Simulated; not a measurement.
# Timings for CH2AlLiO: PBE, CCSD(T) and more

CH2AlLiO has 6 atoms, and is taken here as neutral and with spin multiplicity 1. A run at the CCSD(T)/def2-TZVPP level (151 basis functions) needed 18 s, on 2 threads of an Arm Neoverse V1. Every run below took under a minute.

Neighbour distances include: Al–O 1.99 Å, Al–C 2.09 Å, Li–Al 2.83 Å, C–O 1.22 Å. Single points, computed with an electronic-structure code. Settings: def2-TZVPP (151 functions). Each run used 2 threads of an Arm Neoverse V1.

| Method | Energy (hartree) | Correlation energy (hartree) | HOMO–LUMO gap (eV) | Wall time | Notes |
| --- | --- | --- | --- | --- | --- |
| PBE-D4 | −364.20261 | – | – | 1.8 s |  |
| r²SCAN-D4 | −364.39569 | – | – | 3.7 s |  |
| B3LYP-D4 | −364.52549 | – | – | 2.4 s |  |
| PBE0-D4 | −364.22283 | – | 3.13 | 1.9 s |  |
| ωB97M-V | −364.42327 | – | – | 7.5 s |  |
| CCSD(T) | −363.81910 | −0.56114 | – | 18 s | 7 frozen orbitals |

At the same numerical settings on the same kind of machine, r²SCAN-D4 took about 2.0 times as long as PBE-D4, ωB97M-V about 4.2 times and CCSD(T) about 10 times.

The CCSD(T) run was launched with `dft run in.yaml --threads 2 --pin off --events-out ev --progress --plain --max-ram 4352MiB`.

Each time is the wall time of a single run on a host shared with other jobs, which makes it rough. The program was a development build of December 2026, and later builds may differ in speed. Unless noted, its times include a search for a lower state from other starts. Results belong to these settings; their convergence is not shown here.
